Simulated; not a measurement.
# The cost of calculations on CH5O

CH5O has 7 atoms, and is taken here as neutral and with spin multiplicity 2. A run at the CCSD(T)/def2-TZVPP level (132 basis functions) needed 30 s, on 2 threads of an AMD EPYC 7R43 (Zen 3).

Neighbour distances: C–O 1.36 Å, O–H 0.96 Å, C–H 1.08 Å, H–H 0.75 Å. No bond of normal length joins H2 and CH3O, which come within 2.18 Å. Single points, run with an electronic-structure code. Settings: unrestricted. Hardware for each run: 2 threads of an AMD EPYC 7R43 (Zen 3).

| Method | Basis | Energy (hartree) | Correlation energy (hartree) | Wall time | Notes |
| --- | --- | --- | --- | --- | --- |
| LDA | def2-TZVPP (132 functions) | −115.32378 | – | 1.1 s |  |
| PBE-D4 | def2-TZVPP (132 functions) | −116.14514 | – | 2.3 s |  |
| B97M-V | def2-TZVPP (132 functions) | −116.25677 | – | 5.5 s |  |
| r²SCAN-D4 | def2-TZVPP (132 functions) | −116.22266 | – | 3.5 s |  |
| HF | STO-3G (15 functions) | −114.02761 | – | 0.15 s |  |
| B3LYP-D4 | def2-TZVPP (132 functions) | −116.29965 | – | 1.9 s |  |
| PBE0-D4 | def2-TZVPP (132 functions) | −116.15244 | – | 2.2 s |  |
| ωB97M-V | def2-TZVPP (132 functions) | −116.22304 | – | 5.5 s |  |
| PBE-QIDH | def2-TZVPP (132 functions) | −116.13402 | – | 3.6 s | 2 frozen orbitals |
| MP2 | def2-QZVPP (264 functions) | −116.06352 | −0.45599 | 8.5 s | 2 frozen orbitals |
| RPA@PBE | def2-TZVPP (132 functions) | −116.29688 | −0.71961 | 4.3 s | 2 frozen orbitals |
| CCSD(T) | def2-TZVPP (132 functions) | −116.06595 | −0.46485 | 30 s | 2 frozen orbitals |

No ratio to PBE-D4/def2-TZVPP is drawn for the higher levels, because of different settings or searches for a lower state.

The CCSD(T)/def2-TZVPP run was launched with `dft run in.yaml --threads 2 --pin off --events-out ev --progress --plain --max-ram 4352MiB`.

Each time is the wall time of a single run on a host shared with other jobs, which makes it rough. The program was a development build of December 2026, and later builds may differ in speed. Unless noted, its times include a search for a lower state from other starts. Results belong to these settings; their convergence is not shown here.
